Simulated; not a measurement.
AlGePHF: results and run times by method

AlGePHF has 5 atoms, and is taken here as neutral and with spin multiplicity 1. A run at the r²SCAN-D4/def2-SVP level (87 basis functions) finished in 1.3 s, on 2 threads of an Intel Xeon Platinum 8259CL (Cascade Lake). Every run below took under ten seconds.

Neighbour distances: Ge–P 2.27 Å, Al–P 2.22 Å, Al–F 1.66 Å, Ge–H 1.63 Å. Single points, run with an electronic-structure code. Each run used 2 threads of an Intel Xeon Platinum 8259CL (Cascade Lake).

Method     Basis                    Energy (hartree)  HOMO–LUMO gap (eV)  Wall time  Notes
r²SCAN-D4  def2-SVP (87 functions)  −2760.64763       2.22                1.3 s      no search from other starts
HF         STO-3G (42 functions)    −2726.22969       –                   0.34 s

No cost ratio is given, since the runs differ in settings.

The r²SCAN-D4/def2-SVP run was launched with:
    dft run input.yaml --threads 2 --pin off --max-ram 4350MiB --events-out events.jsonl --progress --plain --runs-dir runs

Each time is the wall time of a single run on a host shared with other jobs, which makes it rough. The program was a development build of December 2026, and later builds may differ in speed. Unless noted, its times include a search for a lower state from other starts. Results belong to these settings; their convergence is not shown here.
